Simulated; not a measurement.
# Timings for CH7NO3Zr: HF and r²SCAN

CH7NO3Zr has 13 atoms, and is taken here as neutral and with spin multiplicity 3, which need not be its ground state. A run at the r²SCAN-D4/def2-SVP level (136 basis functions) needed 19 s, on 2 threads of an Arm Neoverse V1. Every run below took under a minute.

Neighbour distances include: Zr–O 2.53 to 2.61 Å, Zr–N 2.29 Å, Zr–C 2.59 Å, C–O 1.38 to 1.45 Å. Single points, computed with an electronic-structure code. Settings: unrestricted. Each run used 2 threads of an Arm Neoverse V1.

| Method | Basis | Energy (hartree) | Wall time | Notes |
| --- | --- | --- | --- | --- |
| r²SCAN-D4 | def2-SVP (136 functions) | −369.24880 | 19 s | no search from other starts; core potential |
| HF | STO-3G (59 functions) | −3819.81425 | 9.9 s |  |

No ratio is drawn from the two times, since the runs differ in settings.

The r²SCAN-D4/def2-SVP run was launched with `dft run input.yaml --threads 2 --pin off --max-ram 6090MiB --events-out events.jsonl --progress --plain --runs-dir runs`.

Times are wall-clock times, each measured once on a shared host, where other jobs can slow it. The times of the program are those of a development build of December 2026. Unless noted, its times include a search for a lower state from other starts. Results belong to these settings; their convergence is not shown here.
